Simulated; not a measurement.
# How long does CCSD(T) take for C3H8FNOSi?

C3H8FNOSi (SMILES C=C[Si](N)(F)OC) has 15 atoms, and is taken here as neutral and with spin multiplicity 1. A run at the CCSD(T)/def2-TZVPP level (340 basis functions) finished in 11 s, on one NVIDIA H100 GPU and 2 threads of an AMD EPYC 7R13 (Zen 3).

Neighbour distances include: Si–F 1.60 Å, Si–O 1.63 Å, Si–N 1.70 Å, Si–C 1.84 Å. Single points, run with an electronic-structure code. Each one ran with one NVIDIA H100 GPU and 2 threads of an AMD EPYC 7R13 (Zen 3).

| Method | Basis | Energy (hartree) | Correlation energy (hartree) | HOMO–LUMO gap (eV) | Dipole (D) | Wall time | Notes |
| --- | --- | --- | --- | --- | --- | --- | --- |
| PBE-D4 | def2-TZVPP (340 functions) | −638.18860 | – | 4.72 | 2.02 | 2.4 s | also forces |
| r²SCAN-D4 | def2-TZVPP (340 functions) | −638.53385 | – | 5.24 | 2.05 | 2.5 s | also forces |
| PBE0-D4 | def2-TZVPP (340 functions) | −638.23736 | – | 7.14 | – | 1.9 s |  |
| ωB97M-V | def2-TZVPP (340 functions) | −638.59444 | – | 11.58 | 2.04 | 3.1 s | also forces |
| ωB97X-V | def2-TZVPP (340 functions) | −638.58090 | – | 11.82 | – | 3.4 s |  |
| B2PLYP | def2-TZVPP (340 functions) | −638.36777 | – | – | – | 2.7 s | 11 frozen orbitals |
| MP2 | def2-QZVPP (652 functions) | −637.68382 | −1.40673 | – | – | 4.5 s | 11 frozen orbitals |
| CCSD(T) | def2-TZVPP (340 functions) | −637.65289 | −1.40204 | – | – | 11 s | 11 frozen orbitals |

No ratio to PBE-D4/def2-TZVPP is drawn for the higher levels, because of different settings or a GPU on a shared host.

The CCSD(T)/def2-TZVPP run was launched with `dft run in.yaml --threads 2 --pin off --events-out ev --progress --plain --max-ram 22528MiB --backend cuda --devices 0, --max-vram 18GiB`.

Each time is the wall time of a single run on a shared host, where other jobs can slow it. Other jobs may have used the GPU too. The times of the program are those of a development build of December 2026. Unless noted, its times include a search for a lower state from other starts. The results hold for the settings shown, and need not be converged.
